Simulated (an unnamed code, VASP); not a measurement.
# What PBE and HSE06 cost for Sn3GeO8

The system is a crystal of composition Sn3GeO8. A run at the HSE06 level (12 atoms, 4×4×2 k mesh) took 2.1 min in the unnamed code, on one NVIDIA H100 GPU and 2 threads of an AMD EPYC 7R13 (Zen 3).

Cell: 12 atoms, space group Cmmm, edges of 4.672, 4.672 and 6.244 Å, angles of 90°, 90° and 90.2°, 11.36 Å³ per atom. Single points with forces, stress and bands on a path, run with the unnamed code. Settings: no spin polarisation. Hardware for each run: one NVIDIA H100 GPU and 2 threads of an AMD EPYC 7R13 (Zen 3).

| Method | Basis | k mesh | Gap (eV) | Pressure (GPa) | Largest force (eV/Å) | Wall time | Notes |
| --- | --- | --- | --- | --- | --- | --- | --- |
| PBE | PAW, 420 eV | 6×6×4 | 1.07 | 8.4 | 0.070 | 32 s | also fields on a grid |
| r²SCAN | PAW, 500 eV | 6×6×4 | 1.74 | 0.0 | 0.001 | 23 s | also fields on a grid |
| HSE06 | PAW, 420 eV | 4×4×2 | 2.85 | −1.4 | 0.109 | 2.1 min | also fields on a grid |
| PBE0 | PAW, 420 eV | 4×4×2 | 3.57 | −1.6 | 0.109 | 2.0 min |  |

No ratio to PBE is drawn for r²SCAN, HSE06 or PBE0, since the runs differ in settings.

Starting cell: 12 atoms, space group Cmmm, edges of 4.742, 4.742 and 6.319 Å, angles of 90°, 90° and 89.7°, 11.84 Å³ per atom. Relaxations of cell and atoms, run with VASP 6.6.1. Settings: a 6×6×4 k mesh; no spin polarisation.

| Method | Basis | Relaxed volume (Å³/atom) | Gap (eV) | Hardware |
| --- | --- | --- | --- | --- |
| PBEsol | PAW (Ge_d, O, Sn_d), 600 eV | 11.47 | 0.86 | 1 MPI rank, Intel Xeon (Emerald Rapids) |
| r²SCAN | PAW (Ge_d, O, Sn_d), 660 eV | 11.40 | 1.70 | 1 MPI rank, AMD EPYC (Zen 5) |

Each step of the r²SCAN (VASP) run was launched with `mpirun -np 1 vasp_std > vasp.out`.

Times are wall-clock times, each measured once on a host shared with other jobs, which makes it rough. Other jobs may have used the GPU too. The unnamed code was a development build of December 2026, and later builds may differ in speed. Gaps are read on the k mesh, which can miss the band edges. The results hold for the settings shown, and need not be converged.
